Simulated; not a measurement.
# What PBE and CCSDT(Q) cost for Al2H3

Al2H3 has 5 atoms, and is taken here with a charge of +1 and with spin multiplicity 3, which need not be its ground state. A run at the CCSDT(Q)/cc-pVDZ level (51 basis functions) finished in 23 s, on 1 thread of an Arm Neoverse V2.

Neighbour distances: Al–Al 2.46 Å, Al–H 1.59 Å. Single points, run with an electronic-structure code. Settings: unrestricted. Each one ran with 1 thread of an Arm Neoverse V2.

| Method | Basis | Energy (hartree) | Correlation energy (hartree) | Wall time | Notes |
| --- | --- | --- | --- | --- | --- |
| LDA | cc-pVDZ (51 functions) | −484.08288 | – | 2.3 s |  |
| PBE | cc-pVDZ (51 functions) | −485.95477 | – | 5.5 s |  |
| r²SCAN | cc-pVDZ (51 functions) | −486.17708 | – | 13 s | also forces |
| HF | cc-pVDZ (51 functions) | −485.19473 | – | 0.66 s |  |
| B3LYP | cc-pVDZ (51 functions) | −486.27638 | – | 1.9 s |  |
| PBE0 | cc-pVDZ (51 functions) | −486.00107 | – | 2.6 s | also forces |
| ωB97M-V | cc-pVDZ (51 functions) | −486.17536 | – | 11 s | also forces |
| PBE-QIDH | cc-pVDZ (51 functions) | −485.80736 | – | 1.9 s | 10 frozen orbitals |
| MP2 | 6-31G (32 functions) | −485.17038 | −0.05735 | 0.66 s | 10 frozen orbitals; also forces |
| RPA@PBE | cc-pVDZ (51 functions) | −485.42909 | −0.26398 | 8.5 s | 10 frozen orbitals |
| CCSD(T) | cc-pVDZ (51 functions) | −485.32894 | −0.13422 | 4.8 s | 10 frozen orbitals; also forces |
| CCSDT(Q) | cc-pVDZ (51 functions) | −485.33060 | −0.13587 | 23 s | 10 frozen orbitals |

No ratio to PBE/cc-pVDZ is drawn for the higher levels, because of different settings or searches for a lower state. CCSDT(Q)/cc-pVDZ lies 1.66 millihartree below CCSD(T)/cc-pVDZ.

The CCSDT(Q)/cc-pVDZ run was launched with `dft run in.yaml --threads 1 --pin off --events-out ev --progress --plain --max-ram 2393MiB`.

Each time is the wall time of a single run on a host shared with other jobs, which makes it rough. The program was a development build of December 2026, and later builds may differ in speed. Unless noted, its times include a search for a lower state from other starts. The results hold for the settings shown, and need not be converged.
